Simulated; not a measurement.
Timings for HfOCl3: PBE, MP2 and more

HfOCl3 has 5 atoms, and is taken here as neutral and with spin multiplicity 2. A run at the MP2/def2-SVP level (100 basis functions) took 8.4 s, on 1 thread of an Intel Xeon 6975P-C (Granite Rapids). Every run below took under a minute.

Neighbour distances: Hf–Cl 2.34 to 2.35 Å, Hf–O 1.96 Å. Single points, run with an electronic-structure code. Settings: def2-SVP (100 functions); unrestricted; core potential. Hardware for each run: 1 thread of an Intel Xeon 6975P-C (Granite Rapids).

Method  Energy (hartree)  Correlation energy (hartree)  Wall time  Notes
PBE     −1502.94493       –                             20 s
HF      −1500.59609       –                             8.7 s
B3LYP   −1503.62165       –                             16 s
MP2     −1501.34163       −0.74554                      8.4 s      16 frozen orbitals

No ratio to PBE is drawn for B3LYP or MP2, because of searches for a lower state.

The MP2 run was launched with:
    dft run job.yaml --threads 1 --pin off --max-ram 3480MiB --events-out events.jsonl --progress --plain --runs-dir runs

Times are wall-clock times, each measured once on a host shared with other jobs, which makes it rough. The times of the program are those of a development build of December 2026. Unless noted, its times include a search for a lower state from other starts. The results hold for the settings shown, and need not be converged.
